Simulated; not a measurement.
# CrAl31P32: results and run times by method

The system is a supercell of composition CrAl31P32 with a charge of −1 per cell. A run at the HSE06 level (64 atoms, 1×1×1 shifted k mesh) needed 4.0 min, on 7 threads of an Arm Neoverse V2. Every run below took under five minutes.

Cell: 64 atoms, edges of 10.940 Å, angles of 90°, 20.46 Å³ per atom. Single points with forces and populations, computed with an electronic-structure code. Settings: plane waves to 420 eV with PAW; spin-polarised. Each one ran with one NVIDIA H100 GPU and 2 threads of an AMD EPYC 7R13 (Zen 3).

| Method | k mesh | Gap (eV) | Largest force (eV/Å) | Net moment (μB) | Wall time | Notes |
| --- | --- | --- | --- | --- | --- | --- |
| PBE | 1×1×1 shifted | 0.14 | 0.154 | 4.00 | 20 s | symmetry off; also analysis of states |
| PBEsol | 2×2×2 shifted | 0.05 | 0.149 | 4.00 | 33 s |  |

No ratio is drawn from the two times, since the runs differ in settings.

Cell: 64 atoms, edges of 10.940 Å, angles of 90°, 20.46 Å³ per atom. Its atoms' positions may differ from those above. Single point with forces, populations and analysis of states, computed with an electronic-structure code. Settings: plane waves to 420 eV with PAW; a 1×1×1 shifted k mesh; no spin polarisation; symmetry off. HSE06 took 4.0 min on 7 threads of an Arm Neoverse V2. Result: gap 1.71 eV, largest force 0.973 eV/Å.

The forces show that the atoms are well away from equilibrium.

The HSE06 run was launched with `dft run in.yaml --threads 7 --pin off --max-ram 13300MiB --runs-dir r --events-out ev --progress --plain`.

Each time is the wall time of a single run on a shared host, where other jobs can slow it. Other jobs may have used the GPU too. The program was a development build of December 2026, and later builds may differ in speed. With spin, its times can include a search for a lower state. Gaps lie between the cell's highest filled and lowest empty level on the k mesh. The results hold for the settings shown, and need not be converged.
